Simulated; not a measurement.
# The cost of calculations on CH3Cl3MoO2

CH3Cl3MoO2 has 10 atoms, and is taken here with a charge of +1 and with spin multiplicity 2. A run at the CCSD(T)/def2-TZVPP level (317 basis functions) took 1.7 min, on one NVIDIA H100 GPU and 2 threads of an AMD EPYC 7R13 (Zen 3). Every run below took under five minutes.

Neighbour distances: Mo–Cl 2.29 to 2.30 Å, Mo–O 1.64 to 1.83 Å, C–O 1.40 Å, C–H 1.09 to 1.10 Å. Single points, computed with an electronic-structure code. Settings: unrestricted; core potential. Hardware for each run: one NVIDIA H100 GPU and 2 threads of an AMD EPYC 7R13 (Zen 3).

| Method | Basis | Energy (hartree) | Correlation energy (hartree) | Wall time | Notes |
| --- | --- | --- | --- | --- | --- |
| PBE-D4 | def2-TZVPP (317 functions) | −1638.44025 | – | 8.5 s |  |
| r²SCAN-D4 | def2-TZVPP (317 functions) | −1639.00899 | – | 11 s |  |
| B3LYP-D4 | def2-TZVPP (317 functions) | −1639.20767 | – | 7.5 s |  |
| PBE0-D4 | def2-TZVPP (317 functions) | −1638.44999 | – | 6.0 s |  |
| ωB97M-V | def2-TZVPP (317 functions) | −1638.86589 | – | 16 s |  |
| B2PLYP | def2-TZVPP (317 functions) | −1638.52712 | – | 9.5 s | 18 frozen orbitals |
| MP2 | def2-QZVPP (552 functions) | −1637.17792 | −1.87696 | 49 s | 18 frozen orbitals |
| CCSD(T) | def2-TZVPP (317 functions) | −1637.12165 | −1.87468 | 1.7 min | 18 frozen orbitals |

No ratio to PBE-D4/def2-TZVPP is drawn for the higher levels, because of different settings or searches for a lower state. ⟨S²⟩ of the unrestricted determinant reaches 1.68, against 0.75 for a pure spin state. The T1 diagnostic reaches 0.070, so coupled cluster is less dependable here than usual.

The CCSD(T)/def2-TZVPP run was launched with `dft run in.yaml --threads 2 --pin off --events-out ev --progress --plain --max-ram 31744MiB --backend cuda --devices 0, --max-vram 18GiB`.

Each time is the wall time of a single run on a host shared with other jobs, which makes it rough. Other jobs may have used the GPU too. The program was a development build of December 2026, and later builds may differ in speed. Unless noted, its times include a search for a lower state from other starts. The results hold for the settings shown, and need not be converged.
